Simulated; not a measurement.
# How long does HSE06 take for CuB18N18?

The system is a supercell of composition CuB18N18. A run at the HSE06 level (37 atoms, 1×1×1 shifted k mesh) finished in 52 s, on one NVIDIA H100 GPU and 2 threads of an AMD EPYC 7R13 (Zen 3), building on an earlier run.

Cell: 37 atoms, edges of 7.465, 7.465 and 6.495 Å, angles of 90°, 90° and 120°, 8.47 Å³ per atom. Single points with forces, run with an electronic-structure code. Settings: a 1×1×1 shifted k mesh; spin-polarised; total moment held. Hardware for each run: one NVIDIA H100 GPU and 2 threads of an AMD EPYC 7R13 (Zen 3).

| Method | Basis | Gap (eV) | Largest force (eV/Å) | Net moment (μB) | Wall time | Notes |
| --- | --- | --- | --- | --- | --- | --- |
| PBE | PAW (an earlier set), 550 eV | 0.24 | 0.033 | 1.00 | 15 s |  |
| r²SCAN | PAW (an earlier set), 500 eV | 0.39 | 0.154 | 1.00 | 18 s |  |
| HSE06 | PAW (an earlier set), 420 eV | 0.82 | 0.148 | 1.00 | 52 s | started from an earlier run; also populations, field gradients and analysis of states |

No ratio to PBE is drawn for r²SCAN or HSE06, since the runs differ in settings. At one k point in this cell, the results of HSE06 may be off.

Each time is the wall time of a single run on a shared host, where other jobs can slow it. Other jobs may have used the GPU too. The program was a development build of December 2026, and later builds may differ in speed. With spin, its times can include a search for a lower state. Gaps lie between the cell's highest filled and lowest empty level on the k mesh. The 1×1×1 mesh is coarse, and a denser one would cost more. The results hold for the settings shown, and need not be converged.
